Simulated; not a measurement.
How long does r²SCAN take for Al2N2H6F2?

Al2N2H6F2 has 12 atoms, and is taken here as neutral and with spin multiplicity 1. A run at the r²SCAN-D4/def2-SVP level (122 basis functions) finished in 3.0 s, on 2 threads of an Arm Neoverse V1. Every run below took under ten seconds.

Neighbour distances include: Al–Al 2.63 Å, Al–F 1.65 Å, Al–N 1.77 to 1.95 Å, Al–H 1.52 to 1.80 Å. Single points, run with an electronic-structure code. Hardware for each run: 2 threads of an Arm Neoverse V1.

Method     Basis                     Energy (hartree)  HOMO–LUMO gap (eV)  Wall time  Notes
r²SCAN-D4  def2-SVP (122 functions)  −797.33786        5.63                3.0 s      no search from other starts
HF         STO-3G (44 functions)     −785.28526        –                   0.22 s

No ratio is drawn from the two times, since the runs differ in settings.

The r²SCAN-D4/def2-SVP run was launched with:
    dft run input.yaml --threads 2 --pin off --max-ram 5220MiB --events-out events.jsonl --progress --plain --runs-dir runs

Times are wall-clock times, each measured once on a shared host, where other jobs can slow it. The program was a development build of December 2026, and later builds may differ in speed. Unless noted, its times include a search for a lower state from other starts. Results belong to these settings; their convergence is not shown here.
